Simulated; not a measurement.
# What PBE and B3LYP cost for C32H20N4Ni

C32H20N4Ni has 57 atoms, and is taken here as neutral and with spin multiplicity 1. A run at the B3LYP-D4/def2-SVP level (635 basis functions) finished in 19 s, on one NVIDIA H100 GPU and 2 threads of an AMD EPYC 7R13 (Zen 3), building on an earlier run.

Neighbour distances: Ni–N 1.96 Å, C–N 1.38 Å, C–C 1.36 to 1.49 Å, C–H 1.09 Å. Single points, computed with an electronic-structure code. Settings: no search from other starts; started from an earlier run. Hardware for each run: one NVIDIA H100 GPU and 2 threads of an AMD EPYC 7R13 (Zen 3).
- PBE-D4 (def2-SVP, 635 functions; density fitting): 12 s; energy −2955.78563 hartree, HOMO–LUMO gap 1.64 eV
- r²SCAN-D4 (def2-SVP, 635 functions; density fitting; also forces): 21 s; energy −2956.90111 hartree, HOMO–LUMO gap 1.98 eV
- HF (6-31G, 391 functions): 14 s; energy −2947.34207 hartree, HOMO–LUMO gap 6.58 eV
- B3LYP-D4 (def2-SVP, 635 functions; density fitting): 19 s; energy −2957.86627 hartree, HOMO–LUMO gap 3.10 eV
- PBE0-D4 (def2-SVP, 635 functions; density fitting): 14 s; energy −2955.85229 hartree, HOMO–LUMO gap 3.34 eV
- ωB97M-V (def2-SVP, 635 functions; density fitting): 27 s; energy −2957.06451 hartree, HOMO–LUMO gap 6.12 eV

No ratio to PBE-D4/def2-SVP is drawn for the higher levels, because of different settings or a start from an earlier run.

The B3LYP-D4/def2-SVP run was launched with `dft run in.yaml --threads 2 --pin off --events-out ev --progress --plain --max-ram 32768MiB --backend cuda --devices 0, --max-vram 18GiB`.

Each time is the wall time of a single run on a host shared with other jobs, which makes it rough. Other jobs may have used the GPU too. The times of the program are those of a development build of December 2026. Results belong to these settings; their convergence is not shown here.
